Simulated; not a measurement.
# Timings for LiH8O4: PBE, PBE0 and more

LiH8O4 has 13 atoms, and is taken here with a charge of +1 and with spin multiplicity 3, which need not be its ground state. A run at the PBE0-D4/def2-TZVP level (186 basis functions) finished in 5.5 s, on 4 threads of an Arm Neoverse V1. Every run below took under a minute.

Neighbour distances: Li–O 1.93 Å, O–H 0.97 Å. Single points, computed with an electronic-structure code. Settings: def2-TZVP (186 functions); unrestricted; no search from other starts. Hardware for each run: 4 threads of an Arm Neoverse V1.
- PBE-D4 (started from an earlier run): 2.9 s; energy −312.68074 hartree
- r²SCAN-D4 (started from an earlier run): 14 s; energy −312.84851 hartree
- PBE0-D4: 5.5 s; energy −312.65368 hartree

No ratio to PBE-D4 is drawn for r²SCAN-D4 or PBE0-D4, because of different settings or a start from an earlier run.

The PBE0-D4 run was launched with `dft run in.yaml --threads 4 --pin off --events-out ev --progress --plain --max-ram 3916MiB`.

Each time is the wall time of a single run on a host shared with other jobs, which makes it rough. The program was a development build of December 2026, and later builds may differ in speed. The results hold for the settings shown, and need not be converged.
